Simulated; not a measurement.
# The cost of calculations on C3H3F3OS

C3H3F3OS (SMILES FC(F)(F)OCC=S) has 11 atoms, and is taken here as neutral and with spin multiplicity 1. A run at the r²SCAN-D4/def2-SVP level (131 basis functions) finished in 1.8 s, on 4 threads of an Arm Neoverse V1. Every run below took under ten seconds.

Neighbour distances include: C–S 1.61 Å, C–F 1.32 to 1.35 Å, C–O 1.32 to 1.43 Å, C–C 1.49 Å. Single points, computed with an electronic-structure code. Each one ran with 4 threads of an Arm Neoverse V1.
- r²SCAN-D4 (def2-SVP, 131 functions; no search from other starts): 1.8 s; energy −888.30096 hartree
- HF (STO-3G, 47 functions): 0.20 s; energy −875.05524 hartree

No ratio is drawn from the two times, since the runs differ in settings.

The r²SCAN-D4/def2-SVP run was launched with `dft run input.yaml --threads 4 --pin off --max-ram 7830MiB --events-out events.jsonl --progress --plain --runs-dir runs`.

Each time is the wall time of a single run on a host shared with other jobs, which makes it rough. The times of the program are those of a development build of December 2026. Unless noted, its times include a search for a lower state from other starts. Results belong to these settings; their convergence is not shown here.
